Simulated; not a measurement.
# BSi3NH10 at 2 levels of theory: results, times and hardware

BSi3NH10 (SMILES [BH2-]1[NH2+][SiH2][SiH2][SiH2]1) has 15 atoms, and is taken here as neutral and with spin multiplicity 1. A run at the CCSD(T)/def2-SVP level (132 basis functions) finished in 25 s, on 2 threads of an Intel Xeon at 2.5 GHz (Skylake/Cascade Lake). Every run below took under a minute.

Neighbour distances include: Si–Si 2.35 to 2.36 Å, Si–N 1.86 Å, B–Si 2.04 Å, B–N 1.64 Å. Single points, computed with an electronic-structure code. Hardware for each run: 2 threads of an Intel Xeon at 2.5 GHz (Skylake/Cascade Lake).

| Method | Basis | Energy (hartree) | Correlation energy (hartree) | Wall time | Notes |
| --- | --- | --- | --- | --- | --- |
| MP2 | def2-TZVPP (328 functions) | −952.54567 | −0.71811 | 26 s | 17 frozen orbitals |
| CCSD(T) | def2-SVP (132 functions) | −952.11085 | −0.68165 | 25 s | 17 frozen orbitals |

No ratio is drawn from the two times, since the runs differ in settings.

The CCSD(T)/def2-SVP run was launched with `dft run input.yaml --threads 2 --pin off --max-ram 5220MiB --events-out events.jsonl --progress --plain --runs-dir runs`.

Times are wall-clock times, each measured once on a host shared with other jobs, which makes it rough. The program was a development build of December 2026, and later builds may differ in speed. Unless noted, its times include a search for a lower state from other starts. Results belong to these settings; their convergence is not shown here.
